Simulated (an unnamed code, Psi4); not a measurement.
Timings for C2Cl2O2: PBE, CCSD(T) and more

C2Cl2O2 has 6 atoms, and is taken here with a charge of +1 and with spin multiplicity 2. A run at the CCSD(T)/cc-pVDZ level (92 basis functions) finished in 3.7 min in the unnamed code, on 1 thread of an Arm Neoverse V1.

Neighbour distances: C–Cl 1.74 Å, C–O 1.18 Å, C–C 1.55 Å. Single points, run with the unnamed code. Settings: cc-pVDZ (92 functions); unrestricted. Each one ran with 1 thread of an Arm Neoverse V1.

Method    Energy (hartree)  Correlation energy (hartree)  Wall time  Notes
PBE       −1146.08772       –                             20 s
revPBE    −1146.47433       –                             19 s
r²SCAN    −1146.51581       –                             47 s
HF        −1144.07111       –                             55 s
HSE06     −1146.10365       –                             21 s
PBE0      −1146.12764       –                             25 s
ωB97M-V   −1146.56585       –                             2.2 min
PBE-QIDH  −1145.80947       –                             80 s       14 frozen orbitals
MP2       −1144.91186       −0.84076                      71 s       14 frozen orbitals
RPA@PBE   −1145.34954       −1.37523                      35 s       14 frozen orbitals
CCSD(T)   −1145.00752       −0.93641                      3.7 min    14 frozen orbitals

No ratio to PBE is drawn for the higher levels, because of different settings or searches for a lower state. MP2 gives 90 % of the correlation energy of CCSD(T). The T1 diagnostic reaches 0.062, so coupled cluster is less dependable here than usual.

The geometry is the same as above. Single points, run with Psi4 1.11. Settings: cc-pVDZ (92 functions); unrestricted.

Method      Energy (hartree)  Correlation energy (hartree)  Notes
PBE         −1146.08772       –
r²SCAN      −1146.51568       –                             also forces
HF          −1144.05239       –
HSE06       −1146.18454       –                             also forces
DSD-PBEP86  −1145.56787       –                             14 frozen orbitals; density fitting for correlation
MP2         −1144.95028       −0.89789                      14 frozen orbitals
MP3         −1144.95155       −0.89916                      14 frozen orbitals
CCSD        −1144.97064       −0.91825                      14 frozen orbitals

MP2 gives 98 % of the correlation energy of CCSD.

The CCSD(T) run was launched with:
    dft run input.yaml --threads 1 --pin off --max-ram 3480MiB --events-out events.jsonl --progress --plain --runs-dir runs

Each time is the wall time of a single run on a host shared with other jobs, which makes it rough. The unnamed code was a development build of December 2026, and later builds may differ in speed. Unless noted, its times include a search for a lower state from other starts. The results hold for the settings shown, and need not be converged.
